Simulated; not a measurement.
# Timings for Ru34Pd: LDA, r²SCAN and more

The system is a supercell of composition Ru34Pd. A run at the r²SCAN level (35 atoms, 2×2×2 k mesh) took 5.5 s, on one NVIDIA H100 GPU and 2 threads of an AMD EPYC 7R13 (Zen 3).

Cell: 35 atoms, edges of 8.168, 8.168 and 8.574 Å, angles of 90°, 90° and 120°, 14.15 Å³ per atom. Single points with forces, computed with an electronic-structure code. Settings: a 2×2×2 k mesh; no spin polarisation. Each one ran with one NVIDIA H100 GPU and 2 threads of an AMD EPYC 7R13 (Zen 3).
- LDA (plane waves to 420 eV with PAW (an earlier set)): 3.1 s; no gap, largest force 0.231 eV/Å
- PBEsol (plane waves to 420 eV with PAW (an earlier set)): 3.0 s; no gap, largest force 0.146 eV/Å
- r²SCAN (plane waves to 500 eV with PAW (an earlier set)): 5.5 s; no gap, largest force 0.103 eV/Å

No ratio to LDA is drawn for r²SCAN, since the runs differ in settings.

Times are wall-clock times, each measured once on a shared host, where other jobs can slow it. Other jobs may have used the GPU too. The times of the program are those of a development build of December 2026. Results belong to these settings; their convergence is not shown here.
